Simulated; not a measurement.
# How long does PBE0 take for C8H25NSi3?

C8H25NSi3 has 37 atoms, and is taken here as neutral and with spin multiplicity 3, which need not be its ground state. A run at the PBE0-D4/def2-TZVP level (540 basis functions) took 4.6 s, on one NVIDIA H100 GPU and 2 threads of an AMD EPYC 7R13 (Zen 3).

Neighbour distances: Si–N 1.76 to 1.78 Å, Si–C 1.88 to 1.89 Å, Si–H 1.50 Å, C–H 1.10 Å. Single points, computed with an electronic-structure code. Settings: no search from other starts. Each run used one NVIDIA H100 GPU and 2 threads of an AMD EPYC 7R13 (Zen 3).

| Method | Basis | Energy (hartree) | Wall time | Notes |
| --- | --- | --- | --- | --- |
| PBE-D4 | def2-TZVP (540 functions) | −1242.32316 | 5.5 s | unrestricted; density fitting; started from an earlier run |
| r²SCAN-D4 | def2-TZVP (540 functions) | −1242.96834 | 8.5 s | unrestricted; density fitting; started from an earlier run |
| HSE06 | 6-31++G** (378 functions) | −1242.21592 | 6.0 s | restricted open-shell |
| PBE0-D4 | def2-TZVP (540 functions) | −1242.46117 | 4.6 s | unrestricted; density fitting |

No ratio to PBE-D4/def2-TZVP is drawn for r²SCAN-D4/def2-TZVP, HSE06/6-31++G** or PBE0-D4/def2-TZVP, because of different settings or a start from an earlier run.

The PBE0-D4/def2-TZVP run was launched with `dft run in.yaml --threads 2 --pin off --events-out ev --progress --plain --max-ram 31744MiB --backend cuda --devices 0, --max-vram 18GiB`.

Each time is the wall time of a single run on a host shared with other jobs, which makes it rough. Other jobs may have used the GPU too. The program was a development build of December 2026, and later builds may differ in speed. The results hold for the settings shown, and need not be converged.
